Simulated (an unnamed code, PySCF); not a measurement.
# C4H9I: results and run times by method

C4H9I (SMILES CC(C)(C)I) has 14 atoms, and is taken here as neutral and with spin multiplicity 1. A run at the CCSD(T)/def2-TZVPP level (300 basis functions) needed 6.5 s in the unnamed code, on one NVIDIA H100 GPU and 2 threads of an AMD EPYC 7R13 (Zen 3).

Neighbour distances: C–I 2.20 Å, C–C 1.51 Å, C–H 1.09 to 1.10 Å. Single points, computed with the unnamed code. Settings: core potential. Each one ran with one NVIDIA H100 GPU and 2 threads of an AMD EPYC 7R13 (Zen 3).

| Method | Basis | Energy (hartree) | Correlation energy (hartree) | HOMO–LUMO gap (eV) | Dipole (D) | Wall time | Notes |
| --- | --- | --- | --- | --- | --- | --- | --- |
| BLYP-D4 | def2-TZVPP (300 functions) | −455.49093 | – | 4.16 | – | 3.1 s |  |
| revPBE-D4 | def2-TZVPP (300 functions) | −455.64740 | – | 4.25 | – | 6.0 s |  |
| B97M-V | def2-TZVPP (300 functions) | −455.61429 | – | 4.79 | – | 4.6 s |  |
| r²SCAN-D4 | def2-TZVPP (300 functions) | −455.64106 | – | 4.69 | 2.45 | 4.3 s | also forces |
| HSE06-D4 | def2-TZVPP (300 functions) | −455.43556 | – | 5.50 | – | 3.8 s |  |
| PBE0-D4 | def2-TZVPP (300 functions) | −455.44809 | – | 6.27 | – | 3.3 s |  |
| r²SCAN0-D4 | def2-TZVPP (300 functions) | −455.60496 | – | 6.56 | – | 3.5 s |  |
| B2PLYP | def2-TZVPP (300 functions) | −455.29984 | – | – | – | 3.6 s | 8 frozen orbitals |
| MP2 | def2-QZVPP (580 functions) | −454.87529 | −1.42990 | – | – | 5.0 s | 8 frozen orbitals |
| RPA@PBE | def2-TZVPP (300 functions) | −455.20793 | −1.81970 | – | – | 4.7 s | 8 frozen orbitals |
| CCSD(T) | def2-TZVPP (300 functions) | −454.70531 | −1.26853 | – | – | 6.5 s | 8 frozen orbitals |

No ratio to BLYP-D4/def2-TZVPP is drawn for the higher levels, because of different settings or a GPU on a shared host.

Another geometry was used too. Neighbour distances: C–I 2.21 Å, C–C 1.52 Å, C–H 1.09 Å. Single points with forces, run with PySCF 2.14.0. Each run used 1 thread of an Intel Xeon at 2.7 GHz.

| Method | Basis | Energy (hartree) | HOMO–LUMO gap (eV) | Dipole (D) | Notes |
| --- | --- | --- | --- | --- | --- |
| r²SCAN | 6-311G** (188 functions) | −7077.26909 | 4.61 | 2.57 |  |
| HF | def2-SVP (127 functions) | −453.25676 | 12.43 | 2.60 | core potential |
| PBE0 | def2-SVP (127 functions) | −455.25646 | 6.23 | 2.30 | core potential |

No ratio to r²SCAN/6-311G** is drawn for PBE0/def2-SVP, since the runs differ in settings.

The CCSD(T)/def2-TZVPP run was launched with `dft run in.yaml --threads 2 --pin off --events-out ev --progress --plain --max-ram 22528MiB --backend cuda --devices 0, --max-vram 18GiB`.

Each time is the wall time of a single run on a host shared with other jobs, which makes it rough. Other jobs may have used the GPU too. The unnamed code was a development build of December 2026, and later builds may differ in speed. Unless noted, its times include a search for a lower state from other starts. The results hold for the settings shown, and need not be converged.
